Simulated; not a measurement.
# How long does CCSD(T) take for MgSiNH4?

MgSiNH4 (SMILES [NH-][Mg][SiH3]) has 7 atoms, and is taken here with a charge of −1 and with spin multiplicity 1. A run at the CCSD(T)/def2-TZVPPD level (188 basis functions) needed 66 s, on 2 threads of an Arm Neoverse V1. Every run below took under five minutes.

Neighbour distances: Mg–Si 2.63 Å, Mg–N 1.82 Å, Si–H 1.51 Å, N–H 1.01 Å. Single points, run with an electronic-structure code. Settings: def2-TZVPPD (188 functions). Each run used 2 threads of an Arm Neoverse V1.

| Method | Energy (hartree) | Correlation energy (hartree) | HOMO–LUMO gap (eV) | Wall time | Notes |
| --- | --- | --- | --- | --- | --- |
| PBE-D4 | −546.40278 | – | – | 1.9 s |  |
| r²SCAN-D4 | −546.65336 | – | – | 4.0 s |  |
| B3LYP-D4 | −546.79721 | – | – | 3.0 s |  |
| PBE0-D4 | −546.44138 | – | 2.99 | 2.9 s |  |
| ωB97M-V | −546.66895 | – | – | 11 s |  |
| CCSD(T) | −545.92798 | −0.64281 | – | 66 s | 7 frozen orbitals |

At the same numerical settings on the same kind of machine, r²SCAN-D4 took about 2.1 times as long as PBE-D4, ωB97M-V about 5.4 times and CCSD(T) about 34 times.

The CCSD(T) run was launched with `dft run in.yaml --threads 2 --pin off --events-out ev --progress --plain --max-ram 4352MiB`.

Times are wall-clock times, each measured once on a shared host, where other jobs can slow it. The times of the program are those of a development build of December 2026. Unless noted, its times include a search for a lower state from other starts. The results hold for the settings shown, and need not be converged.
